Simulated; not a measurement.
NaGdSe2: results and run times by method

The system is a crystal of composition NaGdSe2. A run at the HSE06 level (4 atoms, 6×6×6 k mesh) took 7.1 min, on one NVIDIA H100 GPU and 2 threads of an AMD EPYC 7R13 (Zen 3). Every run below took under ten minutes.

Cell: 4 atoms, space group R-3m, edges of 7.320 Å, angles of 33.1°, 26.03 Å³ per atom. Single points with forces, stress and bands on a path, run with an electronic-structure code. Settings: spin-polarised.

Method  Basis              k mesh  Gap (eV)  Pressure (GPa)  Largest force (eV/Å)  Net moment (μB)  Wall time  Hardware
PBE     all-electron LAPW  8×8×8   1.29      0.8             0.011                 7.00             51 s       4 threads, Intel Xeon at 2.7 GHz
PBEsol  all-electron LAPW  8×8×8   1.27      −1.4            0.202                 7.00             52 s       4 threads, Intel Xeon at 2.7 GHz
r²SCAN  PAW, 500 eV        8×8×8   1.93      0.1             0.013                 7.00             2.3 min    2 threads, Intel Xeon at 2.5 GHz (Skylake/Cascade Lake)
HSE06   PAW, 420 eV        6×6×6   2.36      0.4             0.026                 7.00             7.1 min    1 × NVIDIA H100 + 2 threads, AMD EPYC 7R13 (Zen 3)
PBE0    PAW, 420 eV        6×6×6   3.03      0.3             0.020                 7.00             7.5 min    1 × NVIDIA H100 + 2 threads, AMD EPYC 7R13 (Zen 3)

No ratio to PBE is drawn for r²SCAN, HSE06 or PBE0, since the runs differ in hardware and settings.

The r²SCAN run was launched with:
    dft run input.yaml --threads 2 --pin off --max-ram 5632MiB --backend cpu --events-out ev --progress --plain --runs-dir out

Each time is the wall time of a single run on a shared host, where other jobs can slow it. Other jobs may have used the GPU too. The program was a development build of December 2026, and later builds may differ in speed. With spin, its times can include a search for a lower state. Gaps are read on the k mesh, which can miss the band edges. Some runs may not have reached the lowest state. The results hold for the settings shown, and need not be converged.
